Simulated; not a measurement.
# LaB17N17 at 4 levels of theory: results, times and hardware

The system is a supercell of composition LaB17N17 with a charge of +3 per cell. A run at the HSE06 level (35 atoms, 1×1×1 shifted k mesh) finished in 7.6 s, on one NVIDIA H100 GPU and 2 threads of an AMD EPYC 7R13 (Zen 3). Every run below took under ten seconds.

Cell: 35 atoms, edges of 7.465, 7.465 and 6.495 Å, angles of 90°, 90° and 120°, 8.96 Å³ per atom. Single points with forces, run with an electronic-structure code. Settings: no spin polarisation. Each one ran with one NVIDIA H100 GPU and 2 threads of an AMD EPYC 7R13 (Zen 3).
- LDA (plane waves to 420 eV with PAW (an earlier set); 1×1×1 shifted mesh): 2.8 s; gap 2.88 eV, largest force 0.244 eV/Å
- PBE (plane waves to 420 eV with PAW (an earlier set); 2×2×2 shifted mesh): 4.1 s; gap 2.57 eV, largest force 0.430 eV/Å
- r²SCAN (plane waves to 500 eV with PAW (an earlier set); 1×1×1 shifted mesh): 3.3 s; gap 3.41 eV, largest force 0.338 eV/Å
- HSE06 (plane waves to 420 eV with PAW (an earlier set); 1×1×1 shifted mesh): 7.6 s; gap 4.27 eV, largest force 0.401 eV/Å

No ratio to PBE is drawn for r²SCAN or HSE06, since the runs differ in settings. The gap is 1.39 eV wider with HSE06 than with LDA.

Each time is the wall time of a single run on a shared host, where other jobs can slow it. Other jobs may have used the GPU too. The program was a development build of December 2026, and later builds may differ in speed. Gaps lie between the cell's highest filled and lowest empty level on the k mesh. The 1×1×1 mesh is coarse, and a denser one would cost more. Results belong to these settings; their convergence is not shown here.
